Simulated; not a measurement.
# How long does CCSD(T) take for NbH3O3Cl2?

NbH3O3Cl2 has 9 atoms, and is taken here as neutral and with spin multiplicity 1. A run at the CCSD(T)/def2-SVP level (124 basis functions) took 35 s, on 2 threads of an Arm Neoverse V2.

Neighbour distances: Nb–Cl 2.35 to 3.32 Å, Nb–O 1.69 to 1.88 Å, Cl–H 1.29 Å, O–H 0.96 Å. Single points, run with an electronic-structure code. Settings: core potential. Hardware for each run: 2 threads of an Arm Neoverse V2.

| Method | Basis | Energy (hartree) | Correlation energy (hartree) | Wall time | Notes |
| --- | --- | --- | --- | --- | --- |
| MP2 | def2-TZVPP (275 functions) | −1203.67152 | −1.60403 | 8.4 s | 13 frozen orbitals |
| CCSD(T) | def2-SVP (124 functions) | −1202.68303 | −1.23909 | 35 s | 13 frozen orbitals |

No cost ratio is given, since the runs differ in settings.

Another geometry was used too. Neighbour distances: Nb–Cl 2.26 to 2.86 Å, Nb–O 1.69 to 1.83 Å, Cl–H 1.27 Å, O–H 0.96 Å. Single point, run with an electronic-structure code. Settings: def2-SVP (124 functions); no search from other starts; core potential. r²SCAN-D4 took 3.3 s on 2 threads of an Arm Neoverse V2. Result: energy −1204.49844 hartree, HOMO–LUMO gap 5.76 eV.

The CCSD(T)/def2-SVP run was launched with `dft run input.yaml --threads 2 --pin off --max-ram 5220MiB --events-out events.jsonl --progress --plain --runs-dir runs`.

Each time is the wall time of a single run on a host shared with other jobs, which makes it rough. The times of the program are those of a development build of December 2026. Unless noted, its times include a search for a lower state from other starts. The results hold for the settings shown, and need not be converged.
